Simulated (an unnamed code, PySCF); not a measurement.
# C2H10B4Si at 10 levels of theory: results, times and hardware

C2H10B4Si has 17 atoms, and is taken here as neutral and with spin multiplicity 1. A run at the CCSD(T)/def2-SVP level (152 basis functions) needed 28 s in the unnamed code, on 4 threads of an Arm Neoverse V1, building on an earlier run.

Neighbour distances include: B–Si 2.01 Å, C–C 1.43 Å, B–C 1.53 to 1.75 Å, B–B 1.74 to 1.80 Å. Single points, computed with the unnamed code. Settings: no search from other starts; started from an earlier run. Each run used 4 threads of an Arm Neoverse V1.

| Method | Basis | Energy (hartree) | Correlation energy (hartree) | HOMO–LUMO gap (eV) | Dipole (D) | Wall time | Notes |
| --- | --- | --- | --- | --- | --- | --- | --- |
| LDA | def2-TZVP (283 functions) | −468.12808 | – | 5.00 | – | 2.5 s |  |
| PBE-D4 | def2-TZVP (283 functions) | −470.76929 | – | 5.04 | 1.63 | 4.7 s | also forces |
| r²SCAN-D4 | def2-TZVP (283 functions) | −471.04852 | – | 5.42 | – | 8.0 s |  |
| CAM-B3LYP-D4 | def2-TZVP (283 functions) | −471.06829 | – | 9.35 | – | 6.5 s |  |
| PBE0-D4 | def2-TZVP (283 functions) | −470.84119 | – | 7.00 | – | 6.0 s |  |
| PBE-QIDH | def2-TZVP (283 functions) | −470.70259 | – | – | – | 10 s | 11 frozen orbitals |
| MP2 | def2-TZVP (283 functions) | −470.14397 | −0.89547 | – | – | 6.0 s | 11 frozen orbitals |
| CCSD(T) | def2-SVP (152 functions) | −469.83855 | −0.87388 | – | – | 28 s | 11 frozen orbitals |

No ratio to PBE-D4/def2-TZVP is drawn for the higher levels, since the runs differ in settings.

Another geometry was used too. Neighbour distances include: B–Si 2.01 Å, C–C 1.42 Å, B–C 1.52 to 1.74 Å, B–B 1.74 to 1.78 Å. NMR calculations, run with PySCF 2.14.0 (with in-house routines). Settings: pcSseg-1 (176 functions); density fitting. Each one ran with 1 thread of an Arm Neoverse V1.

| Method | Mean C shielding (ppm) | Mean H shielding (ppm) | HOMO–LUMO gap (eV) | Notes |
| --- | --- | --- | --- | --- |
| KT2 | 60.5 | 28.44 | 5.17 |  |
| PBE0 | 52.6 | 28.54 | 7.11 | also field gradients and fields on a grid |

The CCSD(T)/def2-SVP run was launched with `dft run in.yaml --threads 4 --pin off --events-out ev --progress --plain --max-ram 4787MiB`.

Times are wall-clock times, each measured once on a host shared with other jobs, which makes it rough. The times of the unnamed code are those of a development build of December 2026. The results hold for the settings shown, and need not be converged.
